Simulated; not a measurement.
# Timings for C2H5AlFI: HF and r²SCAN

C2H5AlFI (SMILES [F][AlH-]1[CH2]C[I+]1) has 10 atoms, and is taken here as neutral and with spin multiplicity 1. A run at the r²SCAN-D4/def2-SVP level (111 basis functions) took 2.2 s, on 2 threads of an Arm Neoverse V2. Every run below took under ten seconds.

Neighbour distances include: Al–I 2.84 Å, C–I 2.20 Å, Al–F 1.65 Å, Al–C 2.03 Å. Single points, computed with an electronic-structure code. Each run used 2 threads of an Arm Neoverse V2.

| Method | Basis | Energy (hartree) | Wall time | Notes |
| --- | --- | --- | --- | --- |
| r²SCAN-D4 | def2-SVP (111 functions) | −719.04897 | 2.2 s | no search from other starts; core potential |
| HF | STO-3G (56 functions) | −7265.52588 | 0.38 s |  |

No ratio is drawn from the two times, since the runs differ in settings.

The r²SCAN-D4/def2-SVP run was launched with `dft run input.yaml --threads 2 --pin off --max-ram 4350MiB --events-out events.jsonl --progress --plain --runs-dir runs`.

Times are wall-clock times, each measured once on a shared host, where other jobs can slow it. The program was a development build of December 2026, and later builds may differ in speed. Unless noted, its times include a search for a lower state from other starts. The results hold for the settings shown, and need not be converged.
